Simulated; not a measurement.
# Timings for Mg3CdSe4: PBE, HSE06 and more

The system is a crystal of composition Mg3CdSe4. A run at the HSE06 level (8 atoms, 4×4×4 k mesh) finished in 83 s, on one NVIDIA H100 GPU and 2 threads of an AMD EPYC 7R13 (Zen 3). Every run below took under five minutes.

Cell: 8 atoms, space group I4/mmm, edges of 6.788 Å, angles of 131.9°, 131.9° and 70.4°, 21.24 Å³ per atom. Single points with forces, stress and bands on a path, run with an electronic-structure code. Settings: no spin polarisation.
- PBE (plane waves to 420 eV with PAW; 6×6×6 mesh): 12 s on 2 threads of an AMD EPYC 7R13 (Zen 3); gap 0.29 eV, pressure 1.3 GPa, largest force 0.020 eV/Å
- r²SCAN (plane waves to 500 eV with PAW; 6×6×6 mesh): 17 s on 2 threads of an AMD EPYC 7R13 (Zen 3); gap 0.80 eV, pressure 0.0 GPa, largest force 0.002 eV/Å
- HSE06 (plane waves to 420 eV with PAW; 4×4×4 mesh; also fields on a grid): 83 s on one NVIDIA H100 GPU and 2 threads of an AMD EPYC 7R13 (Zen 3); gap 1.10 eV, pressure −0.2 GPa, largest force 0.009 eV/Å
- PBE0 (plane waves to 420 eV with PAW; 4×4×4 mesh): 75 s on one NVIDIA H100 GPU and 2 threads of an AMD EPYC 7R13 (Zen 3); gap 1.75 eV, pressure −0.2 GPa, largest force 0.004 eV/Å

No ratio to PBE is drawn for r²SCAN, HSE06 or PBE0, since the runs differ in hardware or settings.

Starting cell: 8 atoms, space group I4/mmm, edges of 6.833 Å, angles of 131.9°, 131.9° and 70.4°, 21.67 Å³ per atom. Relaxation of cell and atoms, run with an electronic-structure code. Further output: fields on a grid. Settings: plane waves to 500 eV with PAW; a 6×6×6 k mesh; no spin polarisation. r²SCAN took 52 s on 2 threads of an AMD EPYC 7R13 (Zen 3). Result: relaxed volume 21.24 Å³/atom, gap 0.80 eV.

The r²SCAN (relaxation) run was launched with `dft run input.yaml --threads 2 --pin off --max-ram 28569MiB --backend cpu --events-out ev --progress --plain --runs-dir out`.

Times are wall-clock times, each measured once on a shared host, where other jobs can slow it. Other jobs may have used the GPU too. The times of the program are those of a development build of December 2026. Gaps are read on the k mesh, which can miss the band edges. Results belong to these settings; their convergence is not shown here.
